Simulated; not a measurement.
# C6H11AlO3 at 11 levels of theory: results, times and hardware

C6H11AlO3 (SMILES CC1=CC(C)=[O+][Al-]([CH3])([OH])[O]1) has 21 atoms, and is taken here as neutral and with spin multiplicity 1. A run at the CCSD(T)/def2-TZVPP level (475 basis functions) took 51 s, on one NVIDIA H100 GPU and 4 threads of an AMD EPYC 7R13 (Zen 3). Every run below took under a minute.

Neighbour distances include: Al–O 1.71 to 1.84 Å, Al–C 1.94 Å, C–O 1.27 Å, C–C 1.40 to 1.49 Å. Single points, run with an electronic-structure code. Each run used one NVIDIA H100 GPU and 4 threads of an AMD EPYC 7R13 (Zen 3).

| Method | Basis | Energy (hartree) | Correlation energy (hartree) | HOMO–LUMO gap (eV) | Dipole (D) | Wall time | Notes |
| --- | --- | --- | --- | --- | --- | --- | --- |
| BLYP-D4 | def2-TZVPP (475 functions) | −703.63086 | – | 3.25 | – | 2.4 s |  |
| revPBE-D4 | def2-TZVPP (475 functions) | −703.59053 | – | 3.28 | – | 3.2 s |  |
| B97M-V | def2-TZVPP (475 functions) | −703.62936 | – | 3.77 | – | 5.5 s |  |
| r²SCAN-D4 | def2-TZVPP (475 functions) | −703.47363 | – | 3.63 | 5.75 | 4.0 s | also forces |
| HSE06-D4 | def2-TZVPP (475 functions) | −703.08132 | – | 4.54 | – | 2.9 s |  |
| PBE0-D4 | def2-TZVPP (475 functions) | −703.11251 | – | 5.31 | – | 6.0 s |  |
| r²SCAN0-D4 | def2-TZVPP (475 functions) | −703.41001 | – | 5.56 | – | 3.2 s |  |
| PBE-QIDH | def2-TZVPP (475 functions) | −702.94411 | – | – | – | 4.1 s | 14 frozen orbitals |
| MP2 | def2-QZVPP (913 functions) | −702.42504 | −1.89338 | – | – | 5.0 s | 14 frozen orbitals |
| RPA@PBE | def2-TZVPP (475 functions) | −703.21436 | −2.82513 | – | – | 6.0 s | 14 frozen orbitals |
| CCSD(T) | def2-TZVPP (475 functions) | −702.40043 | −1.89756 | – | – | 51 s | 14 frozen orbitals |

No ratio to BLYP-D4/def2-TZVPP is drawn for the higher levels, because of different settings or a GPU on a shared host.

The CCSD(T)/def2-TZVPP run was launched with `dft run in.yaml --threads 4 --pin off --events-out ev --progress --plain --max-ram 41984MiB --backend cuda --devices 0, --max-vram 37GiB`.

Each time is the wall time of a single run on a shared host, where other jobs can slow it. Other jobs may have used the GPU too. The program was a development build of December 2026, and later builds may differ in speed. Unless noted, its times include a search for a lower state from other starts. Results belong to these settings; their convergence is not shown here.
